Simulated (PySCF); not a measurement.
How long does PBE0 take for C5H11NS?

C5H11NS (SMILES CC(C)CC(N)=S) has 18 atoms, and is taken here as neutral and with spin multiplicity 1. An NMR calculation at the PBE0/pcSseg-1 level (181 basis functions) needed 22 s in PySCF, on 1 thread of an Arm Neoverse V2.

Neighbour distances include: C–S 1.66 Å, C–N 1.34 Å, C–C 1.51 to 1.53 Å, N–H 1.01 Å. NMR calculation, computed with PySCF 2.14.0 (with in-house routines). Settings: pcSseg-1 (181 functions); density fitting. PBE0 took 22 s on 1 thread of an Arm Neoverse V2. Result: mean C shielding 114.2 ppm, mean H shielding 29.13 ppm, HOMO–LUMO gap 5.25 eV.

The geometry is the same as above. Single point, run with PySCF 2.14.0 (with in-house routines). Settings: ma-def2-SVP (185 functions); density fitting. ωB97X-D3(BJ) took 13 s on 1 thread of an Arm Neoverse V2. Result: energy −649.96712 hartree, HOMO–LUMO gap 9.53 eV, dipole 4.48 D.

Times are wall-clock times, each measured once on a shared host, where other jobs can slow it. The results hold for the settings shown, and need not be converged.
